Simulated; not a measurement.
The cost of calculations on ZnSiP2

The system is a periodic cell of composition ZnSiP2. A run at the HSE06 level (64 atoms, 1×1×1 k mesh) needed 28 s, on one NVIDIA GB300 GPU and 8 threads of an Arm Neoverse V2. Every run below took under a minute.

Cell: 64 atoms, space group I-42d, edges of 10.705, 10.705 and 10.445 Å, angles of 90°, 18.70 Å³ per atom. Single points with forces, populations and analysis of states, computed with an electronic-structure code. Settings: a 1×1×1 k mesh; no spin polarisation. Each run used one NVIDIA GB300 GPU and 8 threads of an Arm Neoverse V2.

Method  Basis        Gap (eV)  Largest force (eV/Å)  Wall time  Notes
PBEsol  PAW, 420 eV  1.13      0.166                 4.7 s      also stress
r²SCAN  PAW, 500 eV  1.50      0.289                 5.3 s
HSE06   PAW, 420 eV  1.97      0.468                 28 s

No ratio to PBEsol is drawn for r²SCAN or HSE06, since the runs differ in settings. From PBEsol to HSE06 the gap goes from 1.13 to 1.97 eV.

The starting cell is the same as above. Relaxation of the atoms, computed with an electronic-structure code. Further output: populations and analysis of states. Settings: plane waves to 420 eV with PAW; a 1×1×1 shifted k mesh; no spin polarisation; symmetry off. HSE06 took 54 s on one NVIDIA GB300 GPU and 8 threads of an Arm Neoverse V2. Result: gap 2.72 eV.

Each time is the wall time of a single run on a shared host, where other jobs can slow it. Other jobs may have used the GPU too. The times of the program are those of a development build of December 2026. Gaps are read on the k mesh, which can miss the band edges. Results belong to these settings; their convergence is not shown here.
